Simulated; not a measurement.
# C2H2Al2F: results and run times by method

C2H2Al2F has 7 atoms, and is taken here as neutral and with spin multiplicity 2. A run at the r²SCAN-D4/def2-SVP level (88 basis functions) finished in 2.9 s, on 2 threads of an Intel Xeon at 2.7 GHz. Every run below took under ten seconds.

Neighbour distances include: Al–Al 2.54 Å, Al–F 1.66 Å, Al–C 2.08 to 2.26 Å, C–C 1.23 Å. Single points, run with an electronic-structure code. Settings: unrestricted. Each one ran with 2 threads of an Intel Xeon at 2.7 GHz.

| Method | Basis | Energy (hartree) | Wall time | Notes |
| --- | --- | --- | --- | --- |
| r²SCAN-D4 | def2-SVP (88 functions) | −661.64198 | 2.9 s | no search from other starts |
| HF | STO-3G (35 functions) | −651.90879 | 0.43 s |  |

No cost ratio is given, since the runs differ in settings. ⟨S²⟩ of the unrestricted determinant reaches 1.06, against 0.75 for a pure spin state.

The r²SCAN-D4/def2-SVP run was launched with `dft run input.yaml --threads 2 --pin off --max-ram 4350MiB --events-out events.jsonl --progress --plain --runs-dir runs`.

Times are wall-clock times, each measured once on a host shared with other jobs, which makes it rough. The program was a development build of December 2026, and later builds may differ in speed. Unless noted, its times include a search for a lower state from other starts. The results hold for the settings shown, and need not be converged.
